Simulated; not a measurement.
# How long does r²SCAN take for BSi2F?

BSi2F has 4 atoms, and is taken here as neutral and with spin multiplicity 1. A run at the r²SCAN-D4/def2-SVP level (64 basis functions) needed 2.8 s, on 1 thread of an Intel Xeon Platinum 8259CL (Cascade Lake). Every run below took under ten seconds.

Neighbour distances: B–Si 1.90 Å, B–F 1.43 Å. Single points, computed with an electronic-structure code. Each run used 1 thread of an Intel Xeon Platinum 8259CL (Cascade Lake).
- r²SCAN-D4 (def2-SVP, 64 functions; no search from other starts): 2.8 s; energy −703.14334 hartree, HOMO–LUMO gap 0.69 eV
- HF (STO-3G, 28 functions): 0.22 s; energy −693.40488 hartree

No cost ratio is given, since the runs differ in settings.

The r²SCAN-D4/def2-SVP run was launched with `dft run input.yaml --threads 1 --pin off --max-ram 2610MiB --events-out events.jsonl --progress --plain --runs-dir runs`.

Each time is the wall time of a single run on a shared host, where other jobs can slow it. The times of the program are those of a development build of December 2026. Unless noted, its times include a search for a lower state from other starts. Results belong to these settings; their convergence is not shown here.
